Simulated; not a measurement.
# How long does CCSD(T) take for C3H8OSi3?

C3H8OSi3 (SMILES C#C[SiH]([SiH3])[SiH2]C=O) has 15 atoms, and is taken here as neutral and with spin multiplicity 1. A run at the CCSD(T)/def2-SVP level (150 basis functions) finished in 80 s, on 2 threads of an Intel Xeon at 2.5 GHz (Skylake/Cascade Lake).

Neighbour distances include: Si–Si 2.35 to 2.36 Å, Si–C 1.84 to 1.94 Å, C–O 1.21 Å, C–C 1.22 Å. Single points, computed with an electronic-structure code. Each run used 2 threads of an Intel Xeon at 2.5 GHz (Skylake/Cascade Lake).

| Method | Basis | Energy (hartree) | Correlation energy (hartree) | Wall time | Notes |
| --- | --- | --- | --- | --- | --- |
| MP2 | def2-TZVPP (362 functions) | −1061.00023 | −1.05208 | 54 s | 19 frozen orbitals |
| CCSD(T) | def2-SVP (150 functions) | −1060.38058 | −0.96334 | 80 s | 19 frozen orbitals |

No ratio is drawn from the two times, since the runs differ in settings.

Another geometry was used too. Neighbour distances include: Si–Si 2.32 to 2.33 Å, Si–C 1.86 to 1.92 Å, C–O 1.21 Å, C–C 1.20 Å. Single point, computed with an electronic-structure code. Settings: def2-SVP (150 functions); no search from other starts. r²SCAN-D4 took 7.2 s on 2 threads of an Intel Xeon at 2.5 GHz (Skylake/Cascade Lake). Result: energy −1062.12650 hartree, HOMO–LUMO gap 3.34 eV.

The CCSD(T)/def2-SVP run was launched with `dft run input.yaml --threads 2 --pin off --max-ram 5220MiB --events-out events.jsonl --progress --plain --runs-dir runs`.

Times are wall-clock times, each measured once on a shared host, where other jobs can slow it. The times of the program are those of a development build of December 2026. Unless noted, its times include a search for a lower state from other starts. Results belong to these settings; their convergence is not shown here.
